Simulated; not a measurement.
# CH5BFNOSi: results and run times by method

CH5BFNOSi (SMILES OC1(F)NB1[SiH3]) has 11 atoms, and is taken here as neutral and with spin multiplicity 1. A run at the CCSD(T)/def2-TZVPP level (267 basis functions) needed 3.2 min, on 4 threads of a virtual AMD Turin. Every run below took under five minutes.

Neighbour distances include: B–Si 1.99 Å, C–F 1.38 Å, C–O 1.37 Å, C–N 1.39 Å. Single points, computed with an electronic-structure code. Each one ran with 4 threads of a virtual AMD Turin.

| Method | Basis | Energy (hartree) | Correlation energy (hartree) | HOMO–LUMO gap (eV) | Dipole (D) | Wall time | Notes |
| --- | --- | --- | --- | --- | --- | --- | --- |
| BLYP-D4 | def2-TZVPP (267 functions) | −585.33086 | – | 4.22 | – | 2.9 s |  |
| revPBE-D4 | def2-TZVPP (267 functions) | −585.25506 | – | 4.17 | – | 2.5 s |  |
| B97M-V | def2-TZVPP (267 functions) | −585.25128 | – | 4.70 | – | 8.0 s |  |
| r²SCAN-D4 | def2-TZVPP (267 functions) | −585.21017 | – | 4.61 | 1.08 | 4.4 s | also forces |
| BHLYP-D4 | def2-TZVPP (267 functions) | −585.24678 | – | 8.81 | – | 4.6 s |  |
| HSE06-D4 | def2-TZVPP (267 functions) | −584.92811 | – | 5.67 | – | 5.5 s |  |
| PBE0-D4 | def2-TZVPP (267 functions) | −584.94921 | – | 6.45 | – | 4.2 s |  |
| B2PLYP | def2-TZVPP (267 functions) | −585.05498 | – | – | – | 8.5 s | 10 frozen orbitals |
| MP2 | def2-QZVPP (505 functions) | −584.42222 | −1.15110 | – | – | 19 s | 10 frozen orbitals |
| RPA@PBE | def2-TZVPP (267 functions) | −584.88312 | −1.70690 | – | – | 6.0 s | 10 frozen orbitals |
| CCSD(T) | def2-TZVPP (267 functions) | −584.39498 | −1.14572 | – | – | 3.2 min | 10 frozen orbitals |

On like hardware and at like settings, B2PLYP/def2-TZVPP took about 3.0 times as long as BLYP-D4/def2-TZVPP, RPA@PBE/def2-TZVPP about 2.1 times and CCSD(T)/def2-TZVPP about 67 times. No ratio to BLYP-D4/def2-TZVPP is drawn for r²SCAN-D4/def2-TZVPP or MP2/def2-QZVPP, since the runs differ in settings.

Times are wall-clock times, each measured once on a shared host, where other jobs can slow it. The program was a development build of December 2026, and later builds may differ in speed. Unless noted, its times include a search for a lower state from other starts. Results belong to these settings; their convergence is not shown here.
